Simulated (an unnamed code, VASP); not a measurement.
What HSE06 cost for Hf16O33

The system is a supercell of composition Hf16O33. A run at the HSE06 level (49 atoms, 1×1×1 shifted k mesh) needed 20 s in the unnamed code, on one NVIDIA H100 GPU and 4 threads of an AMD EPYC 7R13 (Zen 3).

Cell: 49 atoms, edges of 10.192, 10.353 and 5.271 Å, angles of 90°, 99.6° and 90°, 11.19 Å³ per atom. Single points with forces, populations and analysis of states, computed with the unnamed code. Settings: a 1×1×1 shifted k mesh; no spin polarisation; symmetry off. Each run used one NVIDIA H100 GPU and 4 threads of an AMD EPYC 7R13 (Zen 3).

Method  Basis        Gap (eV)  Largest force (eV/Å)  Wall time
r²SCAN  PAW, 500 eV  4.68      0.121                 4.0 s
HSE06   PAW, 420 eV  6.07      0.649                 20 s

No ratio is drawn from the two times, since the runs differ in settings.

Cell: 49 atoms, edges of 10.192, 10.353 and 5.271 Å, angles of 90°, 99.6° and 90°, 11.19 Å³ per atom. Its atoms' positions may differ from those above. Single point with forces and stress, computed with VASP 6.6.1. Settings: plane waves to 520 eV with PAW (Hf_pv, O); a 1×1×1 shifted k mesh; no spin polarisation; symmetry off. PBEsol result: gap 3.42 eV, pressure −1.5 GPa, largest force 0.265 eV/Å.

A busy host probably lengthened the run of PBEsol.

The HSE06 run was launched with:
    dft run in.yaml --threads 4 --pin off --max-ram 42750MiB --runs-dir r --events-out ev --progress --plain --backend cuda --devices 0, --max-vram 37GiB

Each time is the wall time of a single run on a host shared with other jobs, which makes it rough. Other jobs may have used the GPU too. The times of the unnamed code are those of a development build of December 2026. Gaps lie between the cell's highest filled and lowest empty level on the k mesh. The 1×1×1 mesh is coarse, and a denser one would cost more. Results belong to these settings; their convergence is not shown here.
